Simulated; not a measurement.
# What B3LYP and PBE0 cost for CH4BSi

CH4BSi (SMILES [B]=C[SiH3]) has 7 atoms, and is taken here as neutral and with spin multiplicity 2. A geometry optimisation at the PBE0-D4/def2-TZVP level (123 basis functions) needed 3.0 min, on 2 threads of an Arm Neoverse N1. Every run below took under five minutes.

Neighbour distances at the start: Si–C 1.89 Å, B–C 1.38 Å, Si–H 1.47 Å, C–H 1.08 Å. Geometry optimisations, computed with an electronic-structure code. Settings: unrestricted.

| Method | Basis | Energy (hartree) | Dipole (D) | Wall time | Hardware |
| --- | --- | --- | --- | --- | --- |
| B3LYP-D4 | def2-SVP (66 functions) | −354.59899 | 0.59 | 40 s | 1 thread, Intel Xeon Platinum 8488C (Sapphire Rapids) |
| PBE0-D4 | def2-TZVP (123 functions) | −354.57020 | 0.52 | 3.0 min | 2 threads, Arm Neoverse N1 |

No ratio is drawn from the two times, since the runs differ in hardware and settings.

The PBE0-D4/def2-TZVP run was launched with `dft run in.yaml --threads 2 --pin off --events-out ev --progress --plain --max-ram 4352MiB`.

Times are wall-clock times, each measured once on a shared host, where other jobs can slow it. The times of the program are those of a development build of December 2026. Unless noted, its times include a search for a lower state from other starts. Results belong to these settings; their convergence is not shown here.
